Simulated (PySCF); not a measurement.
# Timings for C7H6O: B97-D, PBE0 and more

C7H6O (SMILES C#CC=C(C#C)OC) has 14 atoms, and is taken here as neutral and with spin multiplicity 1. An NMR calculation at the PBE0/pcSseg-1 level (166 basis functions) finished in 29 s in PySCF, on 1 thread of an Intel Xeon Platinum 8259CL (Cascade Lake).

Neighbour distances: C–O 1.37 to 1.41 Å, C–C 1.20 to 1.42 Å, C–H 1.05 to 1.09 Å. NMR calculations, computed with PySCF 2.14.0 (with in-house routines). Settings: density fitting. Hardware for each run: 1 thread of an Intel Xeon Platinum 8259CL (Cascade Lake).
- B97-D (pcSseg-1, 166 functions; also field gradients and a triplet excitation): 45 s; mean C shielding 88.9 ppm, mean H shielding 27.87 ppm, HOMO–LUMO gap 3.07 eV
- OLYP (Sadlej pVTZ, 246 functions): 73 s; mean C shielding 103.6 ppm, mean H shielding 27.70 ppm, HOMO–LUMO gap 3.01 eV
- PBE0 (pcSseg-1, 166 functions; also field gradients and a triplet excitation): 29 s; mean C shielding 89.7 ppm, mean H shielding 27.75 ppm, HOMO–LUMO gap 4.85 eV

No ratio to B97-D/pcSseg-1 is drawn for PBE0/pcSseg-1, since the runs differ in settings.

Times are wall-clock times, each measured once on a host shared with other jobs, which makes it rough. The results hold for the settings shown, and need not be converged.
